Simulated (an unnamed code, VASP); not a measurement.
# CuCd: results and run times by method

The system is a crystal of composition CuCd. A relaxation of cell and atoms at the r²SCAN level (2 atoms, 14×14×14 k mesh) took 62 s in the unnamed code, on 1 thread of a virtual AMD Turin (Zen 5).

Starting cell: 2 atoms, space group Pm-3m, edges of 3.243 Å, angles of 90°, 17.06 Å³ per atom. Relaxation of cell and atoms, computed with the unnamed code. Settings: plane waves to 500 eV with PAW; a 14×14×14 k mesh; no spin polarisation. r²SCAN took 62 s on 1 thread of a virtual AMD Turin (Zen 5). Result: relaxed volume 15.66 Å³/atom, no gap.

Another cell: 2 atoms, space group Pm-3m, edges of 3.165 Å, angles of 90°, 15.86 Å³ per atom. Single point with fields on a grid, run with VASP 6.6.1. Settings: plane waves to 600 eV with PAW (Cd, Cu); an 8×8×8 k mesh; no spin polarisation; PBEsol. Result: no gap, pressure −3.0 GPa.

The r²SCAN run was launched with `dft run input.yaml --threads 1 --pin off --max-ram 2560MiB --backend cpu --events-out ev --progress --plain --runs-dir out`.

Each time is the wall time of a single run on a host shared with other jobs, which makes it rough. The unnamed code was a development build of December 2026, and later builds may differ in speed. The results hold for the settings shown, and need not be converged.
